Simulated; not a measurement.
# Lu3HgH4: results and run times by method

The system is a crystal of composition Lu3HgH4. A run at the r²SCAN level (8 atoms, 6×6×6 k mesh) needed 26 s, on 1 thread of an Intel Xeon 6975P-C (Granite Rapids). Every run below took under five minutes.

Cell: 8 atoms, space group R3m, edges of 5.014 Å, angles of 87.9°, 15.72 Å³ per atom. Single points with forces and stress, run with an electronic-structure code. Settings: a 6×6×6 k mesh; no spin polarisation. Hardware for each run: 1 thread of an Intel Xeon 6975P-C (Granite Rapids).

| Method | Basis | Gap (eV) | Pressure (GPa) | Largest force (eV/Å) | Wall time | Notes |
| --- | --- | --- | --- | --- | --- | --- |
| PBE | PAW, 420 eV | none | 0.0 | 0.001 | 1.8 min | also bands on a path, DOS, Bader charges, populations and fields on a grid |
| r²SCAN | PAW, 500 eV | none | −1.3 | 0.231 | 26 s |  |

No cost ratio is given, since the runs differ in settings.

The r²SCAN run was launched with `dft run input.yaml --threads 1 --pin off --max-ram 2560MiB --backend cpu --events-out ev --progress --plain --runs-dir out`.

Times are wall-clock times, each measured once on a host shared with other jobs, which makes it rough. The program was a development build of December 2026, and later builds may differ in speed. Results belong to these settings; their convergence is not shown here.
